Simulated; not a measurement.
# CH6BN at 3 levels of theory: results, times and hardware

CH6BN has 9 atoms, and is taken here as neutral and with spin multiplicity 3, which need not be its ground state. A run at the B2PLYP/pcseg-2 level (174 basis functions) finished in 37 s, on 2 threads of an Arm Neoverse N1. Every run below took under a minute.

Neighbour distances include: C–N 1.30 Å, B–C 1.54 Å, N–H 1.01 Å, C–H 1.09 Å. Single points, computed with an electronic-structure code. Each one ran with 2 threads of an Arm Neoverse N1.
- r²SCAN-D4 (cc-pVTZ, 174 functions; unrestricted): 30 s; energy −121.08249 hartree
- PBE0 (def2-TZVPD, 165 functions; restricted open-shell; density fitting): 13 s; energy −120.99793 hartree
- B2PLYP (pcseg-2, 174 functions; 3 frozen orbitals; unrestricted; also forces): 37 s; energy −121.02979 hartree

No ratio to r²SCAN-D4/cc-pVTZ is drawn for PBE0/def2-TZVPD or B2PLYP/pcseg-2, since the runs differ in settings.

The B2PLYP/pcseg-2 run was launched with `dft run in.yaml --threads 2 --pin off --events-out ev --progress --plain --max-ram 4352MiB`.

Each time is the wall time of a single run on a shared host, where other jobs can slow it. The times of the program are those of a development build of December 2026. Unless noted, its times include a search for a lower state from other starts. The results hold for the settings shown, and need not be converged.
